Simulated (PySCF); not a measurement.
# C12H17OP at 2 levels of theory: results, times and hardware

C12H17OP (SMILES CCP(=O)(C=Cc1ccccc1)CC) has 31 atoms, and is taken here as neutral and with spin multiplicity 1. An NMR calculation at the PBE0/pcSseg-1 level (330 basis functions) took 1.9 min in PySCF, on 1 thread of an Arm Neoverse V2. Every run below took under five minutes.

Neighbour distances: P–O 1.50 Å, C–P 1.80 to 1.83 Å, C–C 1.34 to 1.52 Å, C–H 1.09 to 1.10 Å. NMR calculation with field gradients, run with PySCF 2.14.0 (with in-house routines). Settings: pcSseg-1 (330 functions); density fitting. PBE0 took 1.9 min on 1 thread of an Arm Neoverse V2. Result: mean C shielding 88.0 ppm, mean H shielding 27.47 ppm, HOMO–LUMO gap 5.31 eV.

Another geometry was used too. Neighbour distances: P–O 1.47 Å, C–P 1.81 to 1.85 Å, C–C 1.33 to 1.52 Å, C–H 1.08 to 1.09 Å. NMR calculation, run with PySCF 2.14.0 (with in-house routines). Settings: pcSseg-1 (330 functions); density fitting. KT3 took 26 s on 1 thread of an Arm Neoverse V1. Result: mean C shielding 94.8 ppm, mean H shielding 27.94 ppm, HOMO–LUMO gap 3.72 eV.

Each time is the wall time of a single run on a host shared with other jobs, which makes it rough. The results hold for the settings shown, and need not be converged.
